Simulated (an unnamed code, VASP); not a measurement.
The cost of calculations on ZnS

The system is a crystal of composition ZnS. A run at the HSE06 level (4 atoms, 6×6×4 k mesh) finished in 2.8 min in the unnamed code, on 2 threads of an Arm Neoverse N1.

Cell: 4 atoms, space group P6_3/mmc, edges of 3.590, 3.590 and 5.880 Å, angles of 90°, 90° and 120°, 16.40 Å³ per atom. Single points with forces and stress, computed with the unnamed code. Settings: a 6×6×4 k mesh; no spin polarisation.

Method   Basis        Gap (eV)  Pressure (GPa)  Wall time  Hardware                    Notes
PBE      PAW, 420 eV  0.37      2.3             1.1 s      4 threads, Arm Neoverse N1
r²SCAN   PAW, 500 eV  0.82      0.0             5.6 s      2 threads, Arm Neoverse N1
HSE06    PAW, 420 eV  1.48      0.9             2.8 min    2 threads, Arm Neoverse N1  also bands on a path
r²SCAN0  PAW, 500 eV  2.46      −0.4            4.5 min    2 threads, Arm Neoverse N1  also bands on a path
r²SCANh  PAW, 500 eV  1.46      −0.1            4.4 min    2 threads, Arm Neoverse N1  also bands on a path

No ratio to PBE is drawn for the higher levels, since the runs differ in hardware and settings. From PBE to HSE06 the gap goes from 0.37 to 1.48 eV.

Starting cell: 4 atoms, space group P6_3/mmc, edges of 3.974, 3.974 and 6.011 Å, angles of 90°, 90° and 120°, 20.56 Å³ per atom. Relaxations of cell and atoms, computed with VASP 6.6.1. Settings: plane waves to 600 eV with PAW (S, Zn); a 6×6×4 k mesh; no spin polarisation. Hardware for each run: 1 MPI rank on an Intel Xeon 6975P-C (Granite Rapids).

Method  Relaxed volume (Å³/atom)  Gap (eV)
LDA     18.54                     1.06
r²SCAN  19.81                     1.94

The cell relaxes to 19.81 Å³ per atom with r²SCAN, against 18.54 with LDA.

Starting cell: 4 atoms, space group P6_3/mmc, edges of 3.590, 3.590 and 5.880 Å, angles of 90°, 90° and 120°, 16.40 Å³ per atom. Relaxation of cell and atoms, run with the unnamed code. Settings: plane waves to 420 eV with PAW; a 6×6×4 k mesh; no spin polarisation. HSE06 took 3.5 min on 2 threads of an Arm Neoverse N1. Result: relaxed volume 16.55 Å³/atom, gap 1.48 eV.

The HSE06 (single point) run was launched with:
    dft run input.yaml --threads 2 --pin off --max-ram 2211MiB --backend cpu --events-out ev --progress --plain --runs-dir out

Each time is the wall time of a single run on a host shared with other jobs, which makes it rough. The unnamed code was a development build of December 2026, and later builds may differ in speed. Gaps are read on the k mesh, which can miss the band edges. The results hold for the settings shown, and need not be converged.
